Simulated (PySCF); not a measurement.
# How long does CCSD(T) take for CH5Cl2NSn?

CH5Cl2NSn (SMILES C[NH][SnH]([Cl])[Cl]) has 10 atoms, and is taken here as neutral and with spin multiplicity 1. A run at the CCSD(T)/def2-SVP level (115 basis functions) took 2.8 min in PySCF, on 1 thread of an Intel Xeon at 2.7 GHz. Every run below took under five minutes.

Neighbour distances include: Sn–Cl 2.31 to 2.33 Å, Sn–N 2.00 Å, C–N 1.46 Å, Sn–H 1.69 Å. Single points, computed with PySCF 2.14.0. Each run used 1 thread of an Intel Xeon at 2.7 GHz.

| Method | Basis | Energy (hartree) | Correlation energy (hartree) | HOMO–LUMO gap (eV) | Dipole (D) | Wall time | Notes |
| --- | --- | --- | --- | --- | --- | --- | --- |
| PBE | STO-3G (60 functions) | −6969.36540 | – | 4.67 | 3.60 | 47 s | also forces |
| r²SCAN | STO-3G (60 functions) | −6970.64605 | – | 5.38 | 3.65 | 61 s | also forces |
| HF | def2-SVP (115 functions) | −1227.29469 | – | 13.52 | 3.00 | 34 s | core potential; also forces |
| B3LYP | def2-SVP (115 functions) | −1230.37448 | – | 5.55 | 2.80 | 89 s | core potential; also forces |
| PBE0 | def2-SVP (115 functions) | −1229.86919 | – | 6.09 | 2.89 | 1.7 min | core potential; also forces |
| CCSD(T) | def2-SVP (115 functions) | −1228.05528 | −0.76060 | – | – | 2.8 min | 16 frozen orbitals; core potential |

At the same numerical settings on the same kind of machine, r²SCAN/STO-3G took about 1.3 times as long as PBE/STO-3G. No ratio to PBE/STO-3G is drawn for B3LYP/def2-SVP, PBE0/def2-SVP or CCSD(T)/def2-SVP, since the runs differ in settings.

The CCSD(T)/def2-SVP run was launched with `OMP_NUM_THREADS=1 python run.py`.

Times are wall-clock times, each measured once on a shared host, where other jobs can slow it. The results hold for the settings shown, and need not be converged.
